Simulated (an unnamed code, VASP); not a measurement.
How long does r²SCAN take for ZrOs?

The system is a crystal of composition ZrOs. A relaxation of cell and atoms at the r²SCAN level (2 atoms, 6×6×6 k mesh) took 21 s in the unnamed code, on 1 thread of an Arm Neoverse V1.

Starting cell: 2 atoms, space group Fm-3m, edges of 3.448 Å, angles of 60°, 14.49 Å³ per atom. Relaxation of cell and atoms, run with the unnamed code. Further output: fields on a grid. Settings: plane waves to 500 eV with PAW; a 6×6×6 k mesh; no spin polarisation. r²SCAN took 21 s on 1 thread of an Arm Neoverse V1. Result: relaxed volume 19.56 Å³/atom, no gap.

Starting cell: 2 atoms, space group Fm-3m, edges of 3.755 Å, angles of 60°, 18.72 Å³ per atom. Relaxation of cell and atoms, run with VASP 6.6.1. Settings: plane waves to 600 eV with PAW (Os, Zr_sv); an 8×8×8 k mesh; no spin polarisation; PBEsol. Result: relaxed volume 19.26 Å³/atom, no gap.

The r²SCAN run was launched with:
    dft run input.yaml --threads 1 --pin off --max-ram 2560MiB --backend cpu --events-out ev --progress --plain --runs-dir out

Each time is the wall time of a single run on a shared host, where other jobs can slow it. The unnamed code was a development build of December 2026, and later builds may differ in speed. The results hold for the settings shown, and need not be converged.
